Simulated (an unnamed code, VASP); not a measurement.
# Timings for InAl2N3: r²SCAN

The system is a crystal of composition InAl2N3. A relaxation of cell and atoms at the r²SCAN+rVV10 level (6 atoms, 6×6×6 k mesh) needed 45 min in VASP, with 1 MPI rank on an Intel Xeon.

Starting cell: 6 atoms, space group R-3m, edges of 4.674 Å, angles of 75.4°, 15.61 Å³ per atom. Relaxation of cell and atoms, run with VASP 6.6.1. Settings: plane waves to 660 eV with PAW (Al, In_d, N); a 6×6×6 k mesh; no spin polarisation. r²SCAN+rVV10 took 45 min with 1 MPI rank on an Intel Xeon. Result: relaxed volume 15.80 Å³/atom, no gap.

The time of r²SCAN+rVV10 includes a first relaxation with PBE, which took 8.2 min.

Starting cell: 12 atoms, space group P1, edges of 4.651, 4.634 and 9.336 Å, angles of 77.8°, 75.9° and 76.7°, 15.61 Å³ per atom. Relaxation of cell and atoms, run with the unnamed code. Settings: plane waves to 420 eV with PAW; a 4×4×2 k mesh; no spin polarisation; PBEsol. Result: relaxed volume 12.33 Å³/atom, gap 1.49 eV.

Each step of the r²SCAN+rVV10 run was launched with `mpirun -np 1 vasp_std > vasp.out`.

Each time is the wall time of a single run on a host shared with other jobs, which makes it rough. The unnamed code was a development build of December 2026. Gaps are read on the k mesh, which can miss the band edges. The results hold for the settings shown, and need not be converged.
